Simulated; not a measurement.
# C17H29O4P at 10 levels of theory: results, times and hardware

C17H29O4P (SMILES O=P(O)(O)CCCCCCCCCCCOc1ccccc1) has 51 atoms, and is taken here as neutral and with spin multiplicity 1. A run at the RPA@PBE/def2-SVP level (457 basis functions) finished in 7.0 s, on one NVIDIA H100 GPU and 2 threads of an AMD EPYC 7R13 (Zen 3), building on an earlier run.

Neighbour distances include: P–O 1.49 to 1.63 Å, C–P 1.80 Å, C–O 1.36 to 1.42 Å, C–C 1.39 to 1.54 Å. Single points, computed with an electronic-structure code. Hardware for each run: one NVIDIA H100 GPU and 2 threads of an AMD EPYC 7R13 (Zen 3).

| Method | Basis | Energy (hartree) | Correlation energy (hartree) | HOMO–LUMO gap (eV) | Dipole (D) | Wall time | Notes |
| --- | --- | --- | --- | --- | --- | --- | --- |
| BLYP-D4 | def2-TZVP (862 functions) | −1307.70678 | – | 4.16 | – | 7.0 s | no search from other starts; density fitting; started from an earlier run |
| PBE-D4 | def2-TZVP (862 functions) | −1306.68501 | – | 4.17 | 2.60 | 7.0 s | no search from other starts; density fitting; started from an earlier run; also forces |
| r²SCAN-D4 | def2-TZVP (862 functions) | −1307.46221 | – | 4.52 | – | 6.5 s | no search from other starts; density fitting; started from an earlier run |
| HF | 6-31G (260 functions) | −1300.34435 | – | 12.15 | – | 2.6 s | no search from other starts |
| B3LYP-D4 | 6-31G (260 functions) | −1307.28367 | – | 5.92 | – | 3.2 s | no search from other starts |
| CAM-B3LYP-D4 | def2-TZVP (862 functions) | −1307.58952 | – | 8.37 | – | 9.5 s | no search from other starts; density fitting; started from an earlier run |
| ωB97X-V | def2-TZVP (862 functions) | −1307.69525 | – | 10.29 | – | 12 s | no search from other starts; density fitting; started from an earlier run |
| B2GP-PLYP | STO-3G (143 functions) | −1290.22115 | – | – | – | 12 s | 26 frozen orbitals; scalar-relativistic; also forces |
| MP2 | def2-SVP (457 functions) | −1303.29892 | −3.21078 | – | – | 4.9 s | 26 frozen orbitals; no search from other starts; started from an earlier run |
| RPA@PBE | def2-SVP (457 functions) | −1305.01819 | −5.10548 | – | – | 7.0 s | 26 frozen orbitals; no search from other starts; started from an earlier run |

No ratio to PBE-D4/def2-TZVP is drawn for the higher levels, since the runs differ in settings.

The RPA@PBE/def2-SVP run was launched with `dft run in.yaml --threads 2 --pin off --events-out ev --progress --plain --max-ram 20480MiB --backend cuda --devices 0, --max-vram 18GiB`.

Each time is the wall time of a single run on a shared host, where other jobs can slow it. Other jobs may have used the GPU too. The program was a development build of December 2026, and later builds may differ in speed. Unless noted, its times include a search for a lower state from other starts. The results hold for the settings shown, and need not be converged.
